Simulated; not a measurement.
# The cost of calculations on GePN

GePN has 3 atoms, and is taken here with a charge of +1 and with spin multiplicity 2. A run at the CCSDT(Q)/cc-pVTZ level (107 basis functions) needed 39 s, on one NVIDIA H100 GPU and 2 threads of an AMD EPYC 7R13 (Zen 3). Every run below took under a minute.

Neighbour distances: Ge–P 2.26 Å, P–N 1.51 Å. Single points, run with an electronic-structure code.

| Method | Basis | Energy (hartree) | Correlation energy (hartree) | Wall time | Hardware | Notes |
| --- | --- | --- | --- | --- | --- | --- |
| BLYP | cc-pVTZ (107 functions) | −2472.84722 | – | 3.3 s | 1 × NVIDIA H100 + 2 threads, AMD EPYC 7R13 (Zen 3) | unrestricted |
| PBE | cc-pVTZ (107 functions) | −2472.24994 | – | 3.4 s | 1 × NVIDIA H100 + 2 threads, AMD EPYC 7R13 (Zen 3) | unrestricted |
| r²SCAN | cc-pVTZ (107 functions) | −2472.70129 | – | 2.8 s | 1 × NVIDIA H100 + 2 threads, AMD EPYC 7R13 (Zen 3) | unrestricted |
| HF | cc-pVTZ (107 functions) | −2470.25787 | – | 20 s | 1 thread, AMD EPYC 7R13 (Zen 3) | unrestricted |
| B3LYP | cc-pVTZ (107 functions) | −2472.83077 | – | 2.2 s | 1 × NVIDIA H100 + 2 threads, AMD EPYC 7R13 (Zen 3) | unrestricted |
| PBE0 | cc-pVTZ (107 functions) | −2472.30744 | – | 2.1 s | 1 × NVIDIA H100 + 2 threads, AMD EPYC 7R13 (Zen 3) | unrestricted |
| ωB97M-V | cc-pVTZ (107 functions) | −2472.61942 | – | 3.6 s | 1 × NVIDIA H100 + 2 threads, AMD EPYC 7R13 (Zen 3) | unrestricted |
| B2PLYP | cc-pVTZ (107 functions) | −2472.19445 | – | 3.9 s | 1 × NVIDIA H100 + 2 threads, AMD EPYC 7R13 (Zen 3) | 20 frozen orbitals; unrestricted |
| RPA@PBE | cc-pVTZ (107 functions) | −2470.85487 | −0.68400 | 3.4 s | 1 × NVIDIA H100 + 2 threads, AMD EPYC 7R13 (Zen 3) | 20 frozen orbitals; unrestricted |
| SC-NEVPT2(5,5) | cc-pVDZ (59 functions) | −2470.45776 | – | 11 s | 1 thread, Arm Neoverse V1 | frozen core; restricted open-shell; density fitting; also forces |
| CCSD(T) | cc-pVTZ (107 functions) | −2470.67900 | −0.44200 | 14 s | 1 × NVIDIA H100 + 2 threads, AMD EPYC 7R13 (Zen 3) | 20 frozen orbitals; unrestricted |
| CCSDT(Q) | cc-pVTZ (107 functions) | −2470.68425 | −0.46623 | 39 s | 1 × NVIDIA H100 + 2 threads, AMD EPYC 7R13 (Zen 3) | 20 frozen orbitals; restricted open-shell |

No ratio to PBE/cc-pVTZ is drawn for the higher levels, because of different hardware or settings or searches for a lower state. Some correlated runs don't start from the lowest Hartree–Fock determinant. ⟨S²⟩ of the unrestricted determinant reaches 1.71, against 0.75 for a pure spin state. The T1 diagnostic reaches 0.095, so coupled cluster is less dependable here than usual.

The CCSDT(Q)/cc-pVTZ run was launched with `dft run in.yaml --threads 2 --pin off --events-out ev --progress --plain --max-ram 15360MiB --backend cuda --devices 0, --max-vram 18GiB`.

Times are wall-clock times, each measured once on a shared host, where other jobs can slow it. Other jobs may have used the GPU too. The program was a development build of December 2026, and later builds may differ in speed. Unless noted, its times include a search for a lower state from other starts. Results belong to these settings; their convergence is not shown here.
